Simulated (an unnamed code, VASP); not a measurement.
# B4Sb3P at 4 levels of theory: results, times and hardware

The system is a crystal of composition B4Sb3P. A run at the HSE06 level (8 atoms, 4×4×2 k mesh) needed 3.4 min in the unnamed code, on 4 threads of an Intel Xeon at 2.5 GHz (Skylake/Cascade Lake).

Cell: 8 atoms, space group P-4m2, edges of 3.583, 3.583 and 10.187 Å, angles of 90°, 16.34 Å³ per atom. Single points with forces, stress and bands on a path, computed with the unnamed code. Settings: no spin polarisation. Each run used 4 threads of an Intel Xeon at 2.5 GHz (Skylake/Cascade Lake).

| Method | Basis | k mesh | Gap (eV) | Pressure (GPa) | Largest force (eV/Å) | Wall time | Notes |
| --- | --- | --- | --- | --- | --- | --- | --- |
| PBE | PAW, 420 eV | 8×8×4 | 0.21 | 1.3 | 0.099 | 19 s | also fields on a grid |
| r²SCAN | PAW, 500 eV | 8×8×4 | 0.28 | 0.0 | 0.009 | 28 s | also fields on a grid |
| HSE06 | PAW, 420 eV | 4×4×2 | 0.82 | −1.4 | 0.011 | 3.4 min |  |
| PBE0 | PAW, 420 eV | 4×4×2 | 1.50 | −1.5 | 0.023 | 2.3 min |  |

No ratio to PBE is drawn for r²SCAN, HSE06 or PBE0, since the runs differ in settings.

Starting cell: 8 atoms, space group P-4m2, edges of 3.596, 3.596 and 10.223 Å, angles of 90°, 16.53 Å³ per atom. Relaxation of cell and atoms, computed with VASP 6.6.1. Settings: plane waves to 550 eV with PAW (B, P, Sb); a 6×6×2 k mesh; no spin polarisation; r²SCAN. Result: relaxed volume 16.39 Å³/atom, gap 0.28 eV.

The HSE06 run was launched with `dft run input.yaml --threads 4 --pin off --max-ram 6451MiB --backend cpu --events-out ev --progress --plain --runs-dir out`.

Each time is the wall time of a single run on a host shared with other jobs, which makes it rough. The unnamed code was a development build of December 2026, and later builds may differ in speed. Gaps are read on the k mesh, which can miss the band edges. The results hold for the settings shown, and need not be converged.
